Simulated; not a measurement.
# What HF and r²SCAN cost for C7H8OSi

C7H8OSi (SMILES Cc1ccc([SiH]=O)cc1) has 17 atoms, and is taken here as neutral and with spin multiplicity 1. A run at the r²SCAN-D4/def2-SVP level (170 basis functions) took 1.1 s, on 8 threads of an Intel Xeon Platinum 8488C (Sapphire Rapids). Every run below took under ten seconds.

Neighbour distances include: Si–O 1.51 Å, Si–C 1.88 Å, C–C 1.38 to 1.50 Å, Si–H 1.46 Å. Single points, computed with an electronic-structure code. Hardware for each run: 8 threads of an Intel Xeon Platinum 8488C (Sapphire Rapids).
- r²SCAN-D4 (def2-SVP, 170 functions; no search from other starts): 1.1 s; energy −635.71556 hartree, HOMO–LUMO gap 4.05 eV
- HF (STO-3G, 57 functions): 0.24 s; energy −625.86154 hartree

No cost ratio is given, since the runs differ in settings.

The r²SCAN-D4/def2-SVP run was launched with `dft run input.yaml --threads 8 --pin off --max-ram 13920MiB --events-out events.jsonl --progress --plain --runs-dir runs`.

Each time is the wall time of a single run on a host shared with other jobs, which makes it rough. The program was a development build of December 2026, and later builds may differ in speed. Unless noted, its times include a search for a lower state from other starts. Results belong to these settings; their convergence is not shown here.
